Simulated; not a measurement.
# CH2BrFO2: results and run times by method

CH2BrFO2 has 7 atoms, and is taken here with a charge of −1 and with spin multiplicity 2. A run at the ωB97X-V/def2-mTZVPP level (137 basis functions) finished in 19 s, on 4 threads of an Intel Xeon 6975P-C (Granite Rapids). Every run below took under a minute.

Neighbour distances: C–Br 1.97 Å, C–F 1.34 Å, C–O 1.36 Å, O–H 0.96 to 0.97 Å. Single point with forces, run with an electronic-structure code. Settings: aug-pcseg-2 (289 functions); restricted open-shell. BLYP-D3(BJ) took 31 s on 4 threads of an Intel Xeon 6975P-C (Granite Rapids). Result: energy −2863.93357 hartree.

Another geometry was used too. Neighbour distances: C–Br 2.06 Å, C–F 1.41 Å, C–O 1.43 Å, O–H 1.01 to 1.02 Å. The geometry need not be a minimum. Single point, computed with an electronic-structure code. Settings: def2-mTZVPP (137 functions); restricted open-shell. ωB97X-V took 19 s on 4 threads of an Intel Xeon 6975P-C (Granite Rapids). Result: energy −2863.49939 hartree.

The ωB97X-V/def2-mTZVPP run was launched with `dft run in.yaml --threads 4 --pin off --events-out ev --progress --plain --max-ram 10444MiB`.

Times are wall-clock times, each measured once on a host shared with other jobs, which makes it rough. The program was a development build of December 2026, and later builds may differ in speed. Unless noted, its times include a search for a lower state from other starts. The results hold for the settings shown, and need not be converged.
